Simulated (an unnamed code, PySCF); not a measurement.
# Timings for C4H5BrN2O: r²SCAN and more

C4H5BrN2O (SMILES CNc1conc1Br) has 13 atoms, and is taken here as neutral and with spin multiplicity 1.

Neighbour distances include: C–Br 1.87 Å, N–O 1.34 Å, C–O 1.35 Å, C–N 1.31 to 1.45 Å. Single points, run with the unnamed code. Each run used 4 threads of an Arm Neoverse V1.
- r²SCAN-D4 (def2-SVP, 155 functions; no search from other starts): 2.3 s; energy −2913.48479 hartree
- HF (STO-3G, 58 functions): 0.32 s; energy −2878.46699 hartree

No ratio is drawn from the two times, since the runs differ in settings.

Another geometry was used too. Neighbour distances include: C–Br 1.85 Å, N–O 1.35 Å, C–O 1.34 Å, C–N 1.30 to 1.45 Å. The geometry need not be a minimum. Single point, computed with PySCF 2.14.0 (with in-house routines). Settings: pcSseg-1 (185 functions); density fitting. CAM-B3LYP result: energy −2913.90056 hartree, HOMO–LUMO gap 9.15 eV, dipole 4.33 D.

The r²SCAN-D4/def2-SVP run was launched with `dft run input.yaml --threads 4 --pin off --max-ram 7830MiB --events-out events.jsonl --progress --plain --runs-dir runs`.

Times are wall-clock times, each measured once on a shared host, where other jobs can slow it. The times of the unnamed code are those of a development build of December 2026. Unless noted, its times include a search for a lower state from other starts. The results hold for the settings shown, and need not be converged.
